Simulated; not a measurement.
# Si2H5OF: results and run times by method

Si2H5OF (SMILES F[SiH2]O[SiH3]) has 9 atoms, and is taken here as neutral and with spin multiplicity 3, which need not be its ground state. A run at the PBE0/def2-TZVPD level (211 basis functions) finished in 29 s, on 1 thread of an Intel Xeon 6975P-C (Granite Rapids). Every run below took under a minute.

Neighbour distances: Si–F 1.62 Å, Si–O 1.64 to 1.66 Å, Si–H 1.48 to 1.49 Å. Single point, computed with an electronic-structure code. Settings: def2-TZVPD (211 functions); unrestricted. PBE0 took 29 s on 1 thread of an Intel Xeon 6975P-C (Granite Rapids). Result: energy −756.62026 hartree.

Another geometry was used too. Neighbour distances: Si–F 1.61 Å, Si–O 1.60 to 1.63 Å, Si–H 1.45 to 1.46 Å. Single point, computed with an electronic-structure code. Settings: def2-SVP (89 functions); unrestricted; no search from other starts. r²SCAN-D4 took 2.8 s on 1 thread of an Intel Xeon 6975P-C (Granite Rapids). Result: energy −756.46380 hartree.

The PBE0/def2-TZVPD run was launched with `dft run input.yaml --threads 1 --pin off --max-ram 2610MiB --events-out events.jsonl --progress --plain --runs-dir runs`.

Times are wall-clock times, each measured once on a shared host, where other jobs can slow it. The program was a development build of December 2026, and later builds may differ in speed. Unless noted, its times include a search for a lower state from other starts. Results belong to these settings; their convergence is not shown here.
